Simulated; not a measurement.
# How long does PBE0 take for Al9As9H24?

Al9As9H24 has 42 atoms, and is taken here with a charge of −1 and with spin multiplicity 2. A run at the PBE0-D4/def2-TZVP level (909 basis functions) took 39 s, on one NVIDIA H100 GPU and 4 threads of an AMD EPYC 7R13 (Zen 3). Every run below took under a minute.

Neighbour distances: Al–As 2.48 to 2.57 Å, As–H 1.53 Å, Al–H 1.60 Å. Single points, run with an electronic-structure code. Settings: def2-TZVP (909 functions); unrestricted; no search from other starts; density fitting. Hardware for each run: one NVIDIA H100 GPU and 4 threads of an AMD EPYC 7R13 (Zen 3).
- PBE-D4 (started from an earlier run): 18 s; energy −22315.58521 hartree
- PBE0-D4: 39 s; energy −22316.41262 hartree

No cost ratio is given, since the runs differ in settings. The highest filled level lies above zero in at least one run, where the extra charge is then held only by the finite basis.

The PBE0-D4 run was launched with `dft run in.yaml --threads 4 --pin off --events-out ev --progress --plain --max-ram 66560MiB --backend cuda --devices 0, --max-vram 37GiB`.

Each time is the wall time of a single run on a host shared with other jobs, which makes it rough. Other jobs may have used the GPU too. The times of the program are those of a development build of December 2026. The results hold for the settings shown, and need not be converged.
